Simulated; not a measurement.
How long does CCSD(T) take for C3H5NO?

C3H5NO (SMILES C=C(O)C=N) has 10 atoms, and is taken here as neutral and with spin multiplicity 1. A run at the CCSD(T)/def2-TZVPP level (225 basis functions) took 2.8 min, on 2 threads of an Arm Neoverse V2. Every run below took under five minutes.

Neighbour distances include: C–O 1.34 Å, C–N 1.27 Å, C–C 1.33 to 1.47 Å, O–H 0.98 Å. Single points, computed with an electronic-structure code. Hardware for each run: 2 threads of an Arm Neoverse V2.

Method     Basis                       Energy (hartree)  Correlation energy (hartree)  HOMO–LUMO gap (eV)  Dipole (D)  Wall time  Notes
BLYP-D4    def2-TZVPP (225 functions)  −247.31371        –                             3.43                –           2.8 s
revPBE-D4  def2-TZVPP (225 functions)  −247.32535        –                             3.45                –           2.8 s
B97M-V     def2-TZVPP (225 functions)  −247.34414        –                             3.90                –           12 s
r²SCAN-D4  def2-TZVPP (225 functions)  −247.23646        –                             3.77                2.40        6.5 s      also forces
HSE06-D4   def2-TZVPP (225 functions)  −247.07805        –                             4.76                –           3.6 s
PBE0-D4    def2-TZVPP (225 functions)  −247.09110        –                             5.53                –           3.1 s
ωB97X-V    def2-TZVPP (225 functions)  −247.28998        –                             9.99                –           9.0 s
B2PLYP     def2-TZVPP (225 functions)  −247.17620        –                             –                   –           8.0 s      5 frozen orbitals
MP2        def2-QZVPP (435 functions)  −246.88793        −0.98421                      –                   –           32 s       5 frozen orbitals
RPA@PBE    def2-TZVPP (225 functions)  −247.29358        −1.45635                      –                   –           7.5 s      5 frozen orbitals
CCSD(T)    def2-TZVPP (225 functions)  −246.87979        −0.98741                      –                   –           2.8 min    5 frozen orbitals

At the same numerical settings on the same kind of machine, B2PLYP/def2-TZVPP took about 2.9 times as long as BLYP-D4/def2-TZVPP, RPA@PBE/def2-TZVPP about 2.7 times and CCSD(T)/def2-TZVPP about 61 times. No ratio to BLYP-D4/def2-TZVPP is drawn for r²SCAN-D4/def2-TZVPP or MP2/def2-QZVPP, since the runs differ in settings.

The CCSD(T)/def2-TZVPP run was launched with:
    dft run in.yaml --threads 2 --pin off --events-out ev --progress --plain --max-ram 4352MiB

Each time is the wall time of a single run on a shared host, where other jobs can slow it. The program was a development build of December 2026, and later builds may differ in speed. Unless noted, its times include a search for a lower state from other starts. The results hold for the settings shown, and need not be converged.
